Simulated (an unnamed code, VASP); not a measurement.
# BiSe2 at 2 levels of theory: results, times and hardware

The system is a crystal of composition BiSe2. A relaxation of cell and atoms at the r²SCAN+rVV10 level (6 atoms, 6×6×2 k mesh) finished in 90 s in the unnamed code, on 2 threads of an Intel Xeon 6975P-C (Granite Rapids).

Starting cell: 6 atoms, space group P6_3mc, edges of 4.094, 4.094 and 10.947 Å, angles of 90°, 90° and 120°, 26.49 Å³ per atom. Relaxation of cell and atoms, computed with the unnamed code. Further output: fields on a grid. Settings: plane waves to 500 eV with PAW; a 6×6×2 k mesh; no spin polarisation. r²SCAN+rVV10 took 90 s on 2 threads of an Intel Xeon 6975P-C (Granite Rapids). Result: relaxed volume 27.56 Å³/atom, no gap.

The cell is the same as at the start above. Single point with forces and stress, run with VASP 6.6.1. Settings: plane waves to 500 eV with PAW (Bi_d, Se); a 6×6×2 k mesh; no spin polarisation; PBEsol. Result: no gap, pressure 0.1 GPa, largest force 0.013 eV/Å.

The r²SCAN+rVV10 run was launched with `dft run input.yaml --threads 2 --pin off --max-ram 2211MiB --backend cpu --events-out ev --progress --plain --runs-dir out`.

Times are wall-clock times, each measured once on a shared host, where other jobs can slow it. The times of the unnamed code are those of a development build of December 2026. The results hold for the settings shown, and need not be converged.
